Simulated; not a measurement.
# SnPNH6F at 4 levels of theory: results, times and hardware

SnPNH6F (SMILES [NH3+][Sn-]([F])[PH3+]) has 10 atoms, and is taken here with a charge of +1 and with spin multiplicity 1. A run at the CCSD(T)/def2-SVP level (102 basis functions) finished in 12 s, on 2 threads of an Intel Xeon Platinum 8375C (Ice Lake). Every run below took under a minute.

Neighbour distances include: Sn–P 2.85 Å, Sn–F 1.96 Å, Sn–N 2.38 Å, P–H 1.42 Å. Single points, run with an electronic-structure code. Settings: core potential. Each run used 2 threads of an Intel Xeon Platinum 8375C (Ice Lake).

| Method | Basis | Energy (hartree) | Correlation energy (hartree) | HOMO–LUMO gap (eV) | Wall time | Notes |
| --- | --- | --- | --- | --- | --- | --- |
| PBE0 | def2-TZVPD (230 functions) | −713.49308 | – | 6.26 | 9.3 s | also forces |
| MP2 | def2-TZVPP (238 functions) | −712.36044 | −0.94695 | – | 10 s | 11 frozen orbitals |
| CCSD(T) | def2-SVP (102 functions) | −711.74177 | −0.65338 | – | 12 s | 11 frozen orbitals |

No ratio to PBE0/def2-TZVPD is drawn for MP2/def2-TZVPP or CCSD(T)/def2-SVP, since the runs differ in settings.

Another geometry was used too. Neighbour distances include: Sn–P 2.82 Å, Sn–F 2.03 Å, Sn–N 2.48 Å, P–H 1.38 to 1.39 Å. Single point, computed with an electronic-structure code. Settings: def2-SVP (102 functions); no search from other starts; core potential. r²SCAN-D4 took 2.2 s on 2 threads of an Intel Xeon Platinum 8375C (Ice Lake). Result: energy −713.43146 hartree, HOMO–LUMO gap 4.93 eV.

The CCSD(T)/def2-SVP run was launched with `dft run input.yaml --threads 2 --pin off --max-ram 4350MiB --events-out events.jsonl --progress --plain --runs-dir runs`.

Times are wall-clock times, each measured once on a host shared with other jobs, which makes it rough. The program was a development build of December 2026, and later builds may differ in speed. Unless noted, its times include a search for a lower state from other starts. The results hold for the settings shown, and need not be converged.
